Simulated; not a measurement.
# What PBE and PBE0 cost for W2P2

W2P2 has 4 atoms, and is taken here as neutral and with spin multiplicity 1. A run at the PBE0-D4/def2-TZVP level (154 basis functions) finished in 3.5 s, on 4 threads of an Arm Neoverse V1, building on an earlier run.

Neighbour distances: W–W 2.33 Å, W–P 2.34 Å, P–P 2.40 Å. Single points, run with an electronic-structure code. Settings: def2-TZVP (154 functions); no search from other starts; core potential; started from an earlier run. Hardware for each run: 4 threads of an Arm Neoverse V1.
- LDA: 1.1 s; energy −814.16057 hartree, HOMO–LUMO gap 0.34 eV
- PBE-D4 (also forces): 2.7 s; energy −816.64618 hartree, HOMO–LUMO gap 0.36 eV, dipole 2.49 D
- r²SCAN-D4: 6.0 s; energy −816.85240 hartree, HOMO–LUMO gap 0.46 eV
- HF: 5.5 s; energy −814.06608 hartree, HOMO–LUMO gap 6.06 eV
- PBE0-D4: 3.5 s; energy −816.55206 hartree, HOMO–LUMO gap 1.78 eV

No ratio to PBE-D4 is drawn for r²SCAN-D4 or PBE0-D4, since the runs differ in settings.

The PBE0-D4 run was launched with `dft run in.yaml --threads 4 --pin off --events-out ev --progress --plain --max-ram 3916MiB`.

Times are wall-clock times, each measured once on a shared host, where other jobs can slow it. The times of the program are those of a development build of December 2026. Results belong to these settings; their convergence is not shown here.
